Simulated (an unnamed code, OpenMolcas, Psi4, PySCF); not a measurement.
CHCl3: results and run times by method

CHCl3 (SMILES ClC(Cl)Cl) has 5 atoms, and is taken here as neutral and with spin multiplicity 3, which need not be its ground state.

Neighbour distances: C–Cl 1.76 Å, C–H 1.08 Å. Single points, computed with the unnamed code. Settings: STO-3G (33 functions); unrestricted. Hardware for each run: 1 thread of an Arm Neoverse V2.

Method    Energy (hartree)  Correlation energy (hartree)  Wall time  Notes
PBE       −1402.86009       –                             8.7 s
revPBE    −1403.25607       –                             8.4 s
r²SCAN    −1403.47312       –                             18 s
HF        −1401.40708       –                             2.4 s
B3LYP     −1403.48009       –                             9.3 s
HSE06     −1403.03461       –                             19 s
PBE0      −1403.05824       –                             9.0 s
B2PLYP    −1402.92224       –                             17 s       16 frozen orbitals
MP2       −1401.46612       −0.05904                      3.0 s      16 frozen orbitals
RPA@PBE   −1401.57470       −0.23866                      14 s       16 frozen orbitals
CCSD(T)   −1401.48740       −0.08032                      4.2 s      16 frozen orbitals
CCSDT     −1401.49063       −0.08355                      17 s       16 frozen orbitals
CCSDT(Q)  −1401.49130       −0.08422                      18 s       16 frozen orbitals
full CI   −1401.49591       –                             70 s       16 frozen orbitals

No ratio to PBE is drawn for the higher levels, because of different settings or searches for a lower state. CCSDT(Q) lies 3.90 millihartree below CCSD(T). The T1 diagnostic reaches 0.059, so coupled cluster is less dependable here than usual.

The geometry is the same as above. Single points, computed with Psi4 1.11. Settings: 6-311+G** (118 functions); unrestricted.

Method  Energy (hartree)  Correlation energy (hartree)  Dipole (D)  Notes
PBE     −1418.52573       –                             0.85        also forces
r²SCAN  −1419.00825       –                             1.01
HF      −1416.66321       –                             1.45        also forces
BHLYP   −1419.06237       –                             1.12        also forces
B2PLYP  −1418.62812       –                             –           16 frozen orbitals; density fitting for correlation
MP2     −1417.26747       −0.60426                      –           16 frozen orbitals
MP3     −1417.29329       −0.63009                      –           16 frozen orbitals

No ratio to PBE is drawn for the higher levels, since the runs differ in hardware or settings.

The geometry is the same as above. Single points, computed with PySCF 2.14.0. Settings: 6-311+G** (118 functions); unrestricted.

Method  Energy (hartree)  Dipole (D)  Notes
PBE     −1418.52573       0.85
r²SCAN  −1419.00841       1.01
PBE0    −1418.59757       0.97
B2PLYP  −1418.61103       –           16 frozen orbitals

The geometry is the same as above. Single points, computed with OpenMolcas 26.06. Settings: 6-311+G** (118 functions); unrestricted. Each run used 1 thread of an Arm Neoverse V1.

Method  Energy (hartree)  Dipole (D)
PBE     −1418.52573       0.85
r²SCAN  −1419.00849       1.01
HF      −1416.68179       1.35
B3LYP   −1419.16081       0.97

The MP3/6-311+G** run was launched with:
    python run_ase.py

Each time is the wall time of a single run on a shared host, where other jobs can slow it. The times of the unnamed code are those of a development build of December 2026. Unless noted, its times include a search for a lower state from other starts. The results hold for the settings shown, and need not be converged.
